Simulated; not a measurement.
# The cost of calculations on C2LiNaO

C2LiNaO (SMILES [Li][C]#C[O][Na]) has 5 atoms, and is taken here as neutral and with spin multiplicity 1. A run at the r²SCAN-D4/def2-SVP level (66 basis functions) needed 2.0 s, on 1 thread of an Arm Neoverse V1. Every run below took under ten seconds.

Neighbour distances: Na–O 1.87 Å, C–O 1.26 Å, C–C 1.23 Å, Li–C 1.80 Å. Single points, computed with an electronic-structure code. Each one ran with 1 thread of an Arm Neoverse V1.
- r²SCAN-D4 (def2-SVP, 66 functions; no search from other starts): 2.0 s; energy −320.89934 hartree
- HF (STO-3G, 29 functions): 0.16 s; energy −315.75994 hartree

No ratio is drawn from the two times, since the runs differ in settings.

The r²SCAN-D4/def2-SVP run was launched with `dft run input.yaml --threads 1 --pin off --max-ram 2610MiB --events-out events.jsonl --progress --plain --runs-dir runs`.

Times are wall-clock times, each measured once on a host shared with other jobs, which makes it rough. The times of the program are those of a development build of December 2026. Unless noted, its times include a search for a lower state from other starts. The results hold for the settings shown, and need not be converged.
